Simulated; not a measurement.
# Timings for C2H2Ca: HF and r²SCAN

C2H2Ca (SMILES [C]1[CH2][Ca]1) has 5 atoms, and is taken here as neutral and with spin multiplicity 3, which need not be its ground state. A run at the r²SCAN-D4/def2-SVP level (62 basis functions) needed 2.7 s, on 1 thread of an Intel Xeon Platinum 8375C (Ice Lake). Every run below took under ten seconds.

Neighbour distances: Ca–C 2.32 to 2.84 Å, C–C 1.30 Å, C–H 1.09 to 1.16 Å. Single points, run with an electronic-structure code. Settings: unrestricted. Hardware for each run: 1 thread of an Intel Xeon Platinum 8375C (Ice Lake).
- r²SCAN-D4 (def2-SVP, 62 functions; no search from other starts): 2.7 s; energy −754.63953 hartree
- HF (STO-3G, 25 functions): 0.22 s; energy −745.78075 hartree

No cost ratio is given, since the runs differ in settings. ⟨S²⟩ of the unrestricted determinant reaches 2.29, against 2.00 for a pure spin state.

The r²SCAN-D4/def2-SVP run was launched with `dft run input.yaml --threads 1 --pin off --max-ram 2610MiB --events-out events.jsonl --progress --plain --runs-dir runs`.

Times are wall-clock times, each measured once on a host shared with other jobs, which makes it rough. The times of the program are those of a development build of December 2026. Unless noted, its times include a search for a lower state from other starts. The results hold for the settings shown, and need not be converged.
